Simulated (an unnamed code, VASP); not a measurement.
LuYBr6 at 2 levels of theory: results, times and hardware

The system is a crystal of composition LuYBr6. A relaxation of cell and atoms at the r²SCAN+rVV10 level (8 atoms, 4×4×4 k mesh) needed 80 s in the unnamed code, on 4 threads of an Arm Neoverse V2.

Starting cell: 8 atoms, space group R-3, edges of 7.499 Å, angles of 110.6°, 38.79 Å³ per atom. Relaxation of cell and atoms, computed with the unnamed code. Further output: fields on a grid. Settings: plane waves to 500 eV with PAW; a 4×4×4 k mesh; no spin polarisation. r²SCAN+rVV10 took 80 s on 4 threads of an Arm Neoverse V2. Result: relaxed volume 35.27 Å³/atom, gap 3.22 eV.

The cell is the same as at the start above. Single point with forces and stress, computed with VASP 6.6.1. Settings: plane waves to 600 eV with PAW (Br, Lu, Y_sv); a 4×4×4 k mesh; no spin polarisation; PBEsol. Result: gap 2.84 eV, pressure 0.1 GPa, largest force 0.026 eV/Å.

The r²SCAN+rVV10 run was launched with:
    dft run input.yaml --threads 4 --pin off --max-ram 4608MiB --backend cpu --events-out ev --progress --plain --runs-dir out

Each time is the wall time of a single run on a host shared with other jobs, which makes it rough. The unnamed code was a development build of December 2026, and later builds may differ in speed. Gaps are read on the k mesh, which can miss the band edges. Results belong to these settings; their convergence is not shown here.
